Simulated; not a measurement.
GaB7: results and run times by method

GaB7 has 8 atoms, and is taken here with a charge of −1 and with spin multiplicity 2. A run at the PBE0-D4/def2-TZVPD level (313 basis functions) finished in 20 s, on 4 threads of an Arm Neoverse V2. Every run below took under a minute.

Neighbour distances: Ga–B 2.02 to 2.36 Å, B–B 1.51 to 1.88 Å. Single points, computed with an electronic-structure code. Settings: def2-TZVPD (313 functions); unrestricted; no search from other starts. Each one ran with 4 threads of an Arm Neoverse V2.

Method   Energy (hartree)  Wall time  Notes
PBE-D4   −2098.18317       9.0 s      started from an earlier run
LC-ωPBE  −2098.24019       26 s       started from an earlier run
PBE0-D4  −2098.23443       20 s

No ratio to PBE-D4 is drawn for LC-ωPBE or PBE0-D4, because of different settings or a start from an earlier run.

The PBE0-D4 run was launched with:
    dft run in.yaml --threads 4 --pin off --events-out ev --progress --plain --max-ram 4787MiB

Each time is the wall time of a single run on a shared host, where other jobs can slow it. The program was a development build of December 2026, and later builds may differ in speed. Results belong to these settings; their convergence is not shown here.
